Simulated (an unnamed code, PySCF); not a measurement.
# How long does PBE0 take for C3H10BNO2?

C3H10BNO2 (SMILES CCNCB(O)O) has 17 atoms, and is taken here as neutral and with spin multiplicity 1. A TDDFT calculation at the PBE0/def2-SVPD level (226 basis functions) finished in 34 s in PySCF, on 1 thread of an Arm Neoverse V1.

Neighbour distances include: C–N 1.45 to 1.46 Å, B–O 1.35 to 1.36 Å, C–C 1.52 Å, B–C 1.61 Å. TDDFT calculations with polarisability, computed with PySCF 2.14.0 (with in-house routines). Settings: density fitting. Each one ran with 1 thread of an Arm Neoverse V1.
- LDA (pcSseg-1, 169 functions; 1 singlet; also fields on a grid): 25 s; lowest singlet excitation 4.81 eV, HOMO–LUMO gap 4.72 eV
- PBE0 (def2-SVPD, 226 functions; 6 singlets and 2 triplets): 34 s; lowest singlet excitation 5.47 eV, HOMO–LUMO gap 6.47 eV

No ratio is drawn from the two times, since the runs differ in settings.

Another geometry was used too. Neighbour distances include: C–N 1.46 Å, B–O 1.35 to 1.36 Å, C–C 1.53 Å, B–C 1.60 Å. Single point, run with the unnamed code. Settings: def2-SVP (148 functions); no search from other starts. r²SCAN-D4 result: energy −350.04081 hartree.

The r²SCAN-D4/def2-SVP run was launched with `dft run input.yaml --threads 4 --pin off --max-ram 7830MiB --events-out events.jsonl --progress --plain --runs-dir runs`.

Times are wall-clock times, each measured once on a shared host, where other jobs can slow it. The unnamed code was a development build of December 2026. The results hold for the settings shown, and need not be converged.
